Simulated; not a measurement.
# How long does HSE06 take for Si48C47Te?

The system is a supercell of composition Si48C47Te. A run at the HSE06 level (96 atoms, 1×1×1 shifted k mesh) needed 47 s, on one NVIDIA H100 GPU and 2 threads of an AMD EPYC 7R13 (Zen 3). Every run below took under a minute.

Cell: 96 atoms, edges of 9.234, 10.663 and 10.076 Å, angles of 90°, 10.33 Å³ per atom. Single points with forces, populations and analysis of states, computed with an electronic-structure code. Settings: a 1×1×1 shifted k mesh; no spin polarisation; symmetry off. Each one ran with one NVIDIA H100 GPU and 2 threads of an AMD EPYC 7R13 (Zen 3).

| Method | Basis | Gap (eV) | Largest force (eV/Å) | Wall time |
| --- | --- | --- | --- | --- |
| r²SCAN | PAW, 500 eV | 0.55 | 0.303 | 9.8 s |
| HSE06 | PAW, 420 eV | – | 0.249 | 47 s |

No ratio is drawn from the two times, since the runs differ in settings. At one k point in this cell, the results of HSE06 may be off.

The HSE06 run was launched with `dft run in.yaml --threads 2 --pin off --max-ram 20900MiB --runs-dir r --events-out ev --progress --plain --backend cuda --devices 0, --max-vram 18GiB`.

Times are wall-clock times, each measured once on a shared host, where other jobs can slow it. Other jobs may have used the GPU too. The program was a development build of December 2026, and later builds may differ in speed. Gaps lie between the cell's highest filled and lowest empty level on the k mesh. Results belong to these settings; their convergence is not shown here.
